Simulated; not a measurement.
# Si26C28 at 3 levels of theory: results, times and hardware

The system is a supercell of composition Si26C28. A run at the HSE06 level (54 atoms, 1×1×1 shifted k mesh) needed 21 s, on 8 threads of an Intel Xeon Platinum 8375C (Ice Lake), building on an earlier run. Every run below took under a minute.

Cell: 54 atoms, edges of 9.291 Å, angles of 60°, 10.50 Å³ per atom. Single points with forces, computed with an electronic-structure code. Settings: no spin polarisation. Each one ran with 8 threads of an Intel Xeon Platinum 8375C (Ice Lake).

| Method | Basis | k mesh | Gap (eV) | Largest force (eV/Å) | Wall time | Notes |
| --- | --- | --- | --- | --- | --- | --- |
| PBE | PAW (an earlier set), 420 eV | 2×2×2 shifted | 1.92 | 0.009 | 5.7 s | started from an earlier run; also populations and analysis of states |
| r²SCAN | PAW (an earlier set), 500 eV | 2×2×2 shifted | 2.28 | 0.252 | 8.8 s |  |
| HSE06 | PAW (an earlier set), 420 eV | 1×1×1 shifted | – | 0.173 | 21 s | started from an earlier run; also populations and analysis of states |

No ratio to PBE is drawn for r²SCAN or HSE06, since the runs differ in settings. At one k point in this cell, the results of HSE06 may be off.

The HSE06 run was launched with `dft run input.yaml --threads 8 --pin off --max-ram 18841MiB --backend cpu --events-out ev --progress --plain --runs-dir out`.

Times are wall-clock times, each measured once on a host shared with other jobs, which makes it rough. The program was a development build of December 2026, and later builds may differ in speed. Gaps lie between the cell's highest filled and lowest empty level on the k mesh. The 1×1×1 mesh is coarse, and a denser one would cost more. Results belong to these settings; their convergence is not shown here.
